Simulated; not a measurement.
How long does r²SCAN take for CoIn32O48?

The system is a supercell of composition CoIn32O48. A run at the r²SCAN level (81 atoms, 1×1×1 k mesh) finished in 11 s, on one NVIDIA H100 GPU and 4 threads of an AMD EPYC 7R13 (Zen 3). Every run below took under a minute.

Cell: 81 atoms, edges of 10.289 Å, angles of 90°, 13.45 Å³ per atom. Single points with forces, computed with an electronic-structure code. Settings: a 1×1×1 k mesh; spin-polarised; total moment held. Each one ran with one NVIDIA H100 GPU and 4 threads of an AMD EPYC 7R13 (Zen 3).

Method  Basis                         Gap (eV)  Largest force (eV/Å)  Net moment (μB)  Wall time  Notes
PBE     PAW (an earlier set), 420 eV  0.61      0.036                 1.00             4.8 s      started from an earlier run
r²SCAN  PAW (an earlier set), 500 eV  0.76      –                     1.00             11 s

No cost ratio is given, since the runs differ in settings.

Times are wall-clock times, each measured once on a shared host, where other jobs can slow it. Other jobs may have used the GPU too. The program was a development build of December 2026, and later builds may differ in speed. With spin, its times can include a search for a lower state. Gaps lie between the cell's highest filled and lowest empty level on the k mesh. Some runs may not have reached the lowest state. The results hold for the settings shown, and need not be converged.
